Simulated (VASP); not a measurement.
# What PBE and HSE06 cost for GaPCl2

The system is a slab of composition GaPCl2. A run at the HSE06-D3(BJ) level (4 atoms, 6×6×1 k mesh) finished in 54 min in VASP, with 1 MPI rank on an Intel Xeon Platinum 8375C (Ice Lake).

Cell: 4 atoms, edges of 3.932, 3.932 and 33.987 Å, angles of 90°, 90° and 120°. Single points with forces and stress, computed with VASP 6.6.1. Settings: no spin polarisation.

| Method | Basis | k mesh | Gap (eV) | Largest force (eV/Å) | Wall time | Hardware | Notes |
| --- | --- | --- | --- | --- | --- | --- | --- |
| PBE-D3(BJ) | PAW (Cl, Ga_d, P), 520 eV | 6×6×1 | 1.57 | 0.101 | 92 s | 1 MPI rank, Intel Xeon 6975P-C (Granite Rapids) |  |
| r²SCAN | PAW (Cl, Ga_d, P), 440 eV | 9×9×1 | 1.91 | 0.284 | 14 min | 1 MPI rank, Intel Xeon |  |
| HSE06-D3(BJ) | PAW (Cl, Ga_d, P), 400 eV | 6×6×1 | 2.53 | 0.500 | 54 min | 1 MPI rank, Intel Xeon Platinum 8375C (Ice Lake) | also fields on a grid |

No ratio to PBE-D3(BJ) is drawn for r²SCAN or HSE06-D3(BJ), since the runs differ in hardware and settings. The times of r²SCAN and HSE06-D3(BJ) include a first step with PBE, which took 3.0 min and 2.0 min.

Each step of the HSE06-D3(BJ) run was launched with `mpirun -np 1 vasp_std > vasp.out`.

Each time is the wall time of a single run on a host shared with other jobs, which makes it rough. Gaps lie between the cell's highest filled and lowest empty level on the k mesh. The results hold for the settings shown, and need not be converged.
